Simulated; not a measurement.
# How long does PBE0 take for C6H3N3?

C6H3N3 (SMILES N#CC1=C(C#N)N=CC1) has 12 atoms, and is taken here as neutral and with spin multiplicity 3, which need not be its ground state. A run at the PBE0/def2-SVPD level (204 basis functions) finished in 8.7 s, on 4 threads of an Arm Neoverse V1. Every run below took under ten seconds.

Neighbour distances: C–N 1.16 to 1.41 Å, C–C 1.37 to 1.50 Å, C–H 1.09 to 1.11 Å. Single point, computed with an electronic-structure code. Settings: def2-SVPD (204 functions); unrestricted. PBE0 took 8.7 s on 4 threads of an Arm Neoverse V1. Result: energy −393.79697 hartree.

Another geometry was used too. Neighbour distances: C–N 1.15 to 1.39 Å, C–C 1.37 to 1.50 Å, C–H 1.07 to 1.09 Å. Single point, run with an electronic-structure code. Settings: def2-SVP (141 functions); unrestricted; no search from other starts. r²SCAN-D4 took 4.8 s on 4 threads of an Arm Neoverse V1. Result: energy −394.01744 hartree.

The PBE0/def2-SVPD run was launched with `dft run input.yaml --threads 4 --pin off --max-ram 7830MiB --events-out events.jsonl --progress --plain --runs-dir runs`.

Times are wall-clock times, each measured once on a shared host, where other jobs can slow it. The program was a development build of December 2026, and later builds may differ in speed. Unless noted, its times include a search for a lower state from other starts. Results belong to these settings; their convergence is not shown here.
